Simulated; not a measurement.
# CH2BCl2 at 6 levels of theory: results, times and hardware

CH2BCl2 has 6 atoms, and is taken here with a charge of +1 and with spin multiplicity 1. A run at the CCSD(T)/def2-TZVPP level (174 basis functions) took 49 s, on 2 threads of an Arm Neoverse V1. Every run below took under a minute.

Neighbour distances: Cl–Cl 2.11 Å, C–Cl 1.51 Å, B–C 1.46 Å, B–H 1.20 Å. Single points, run with an electronic-structure code. Settings: def2-TZVPP (174 functions). Hardware for each run: 2 threads of an Arm Neoverse V1.
- PBE-D4: 2.5 s; energy −983.67079 hartree
- r²SCAN-D4: 6.0 s; energy −984.02266 hartree
- B3LYP-D4: 3.5 s; energy −984.16095 hartree
- PBE0-D4: 3.9 s; energy −983.72958 hartree, HOMO–LUMO gap 4.65 eV
- ωB97M-V: 11 s; energy −984.02873 hartree
- CCSD(T) (12 frozen orbitals): 49 s; energy −982.97061 hartree, correlation energy −0.71225 hartree

On like hardware and at like settings, r²SCAN-D4 took about 2.4 times as long as PBE-D4, ωB97M-V about 4.2 times and CCSD(T) about 19 times.

The CCSD(T) run was launched with `dft run in.yaml --threads 2 --pin off --events-out ev --progress --plain --max-ram 4352MiB`.

Times are wall-clock times, each measured once on a shared host, where other jobs can slow it. The times of the program are those of a development build of December 2026. Unless noted, its times include a search for a lower state from other starts. Results belong to these settings; their convergence is not shown here.
